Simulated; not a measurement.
# The cost of calculations on Na4AgS3

The system is a crystal of composition Na4AgS3. A run at the r²SCAN level (8 atoms, 4×6×6 k mesh) took 3.2 min, on 1 thread of an Arm Neoverse N1. Every run below took under ten minutes.

Cell: 8 atoms, space group P4/mmm, edges of 9.971, 4.992 and 4.992 Å, angles of 90°, 31.07 Å³ per atom. Single points with forces and stress, run with an electronic-structure code. Settings: a 4×6×6 k mesh; no spin polarisation. Each one ran with 1 thread of an Arm Neoverse N1.

| Method | Basis | Gap (eV) | Pressure (GPa) | Largest force (eV/Å) | Wall time | Notes |
| --- | --- | --- | --- | --- | --- | --- |
| PBE | PAW, 420 eV | none | 0.0 | 0.001 | 9.5 min | also bands on a path, DOS, Bader charges, populations and fields on a grid |
| r²SCAN | PAW, 500 eV | none | −0.6 | 0.051 | 3.2 min |  |

No cost ratio is given, since the runs differ in settings.

The r²SCAN run was launched with `dft run input.yaml --threads 1 --pin off --max-ram 2560MiB --backend cpu --events-out ev --progress --plain --runs-dir out`.

Times are wall-clock times, each measured once on a shared host, where other jobs can slow it. The times of the program are those of a development build of December 2026. Results belong to these settings; their convergence is not shown here.
